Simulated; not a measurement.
# C4H3F3 at 2 levels of theory: results, times and hardware

C4H3F3 (SMILES FC1C2C1C2(F)F) has 10 atoms, and is taken here as neutral and with spin multiplicity 1. A run at the r²SCAN-D4/def2-SVP level (113 basis functions) needed 3.9 s, on 2 threads of an Arm Neoverse N1. Every run below took under ten seconds.

Neighbour distances: C–F 1.34 to 1.36 Å, C–C 1.48 to 1.53 Å, C–H 1.07 to 1.08 Å. Single points, computed with an electronic-structure code. Each one ran with 2 threads of an Arm Neoverse N1.

| Method | Basis | Energy (hartree) | Wall time | Notes |
| --- | --- | --- | --- | --- |
| r²SCAN-D4 | def2-SVP (113 functions) | −453.10882 | 3.9 s | no search from other starts |
| HF | STO-3G (38 functions) | −445.36947 | 0.34 s |  |

No cost ratio is given, since the runs differ in settings.

The r²SCAN-D4/def2-SVP run was launched with `dft run input.yaml --threads 2 --pin off --max-ram 4350MiB --events-out events.jsonl --progress --plain --runs-dir runs`.

Each time is the wall time of a single run on a host shared with other jobs, which makes it rough. The program was a development build of December 2026, and later builds may differ in speed. Unless noted, its times include a search for a lower state from other starts. Results belong to these settings; their convergence is not shown here.
